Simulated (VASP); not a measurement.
# CrF2: results and run times by method

The system is a slab of composition CrF2. A run at the r²SCAN level (3 atoms, 18×18×1 k mesh) needed 40 min in VASP, with 1 MPI rank on an AMD EPYC (Zen 5).

Cell: 3 atoms, edges of 2.793, 2.793 and 32.000 Å, angles of 90°, 90° and 120°. Single points with forces, stress and populations, run with VASP 6.6.1. Settings: an 18×18×1 k mesh; spin-polarised.

| Method | Basis | Gap (eV) | Largest force (eV/Å) | Net moment (μB) | Wall time | Hardware | Notes |
| --- | --- | --- | --- | --- | --- | --- | --- |
| PBE-D3(BJ) | PAW (Cr_pv, F), 520 eV | none | 0.057 | 2.00 | 17 min | 1 MPI rank, AMD EPYC (Zen 4) | also fields on a grid |
| r²SCAN | PAW (Cr_pv, F), 580 eV | 0.12 | 0.156 | 2.01 | 40 min | 1 MPI rank, AMD EPYC (Zen 5) |  |

No ratio is drawn from the two times, since the runs differ in hardware and settings. The time of r²SCAN includes a first step with PBE, which took 11 min.

Each step of the r²SCAN run was launched with `mpirun -np 1 vasp_std > vasp.out`.

Times are wall-clock times, each measured once on a host shared with other jobs, which makes it rough. Gaps lie between the cell's highest filled and lowest empty level on the k mesh. The results hold for the settings shown, and need not be converged.
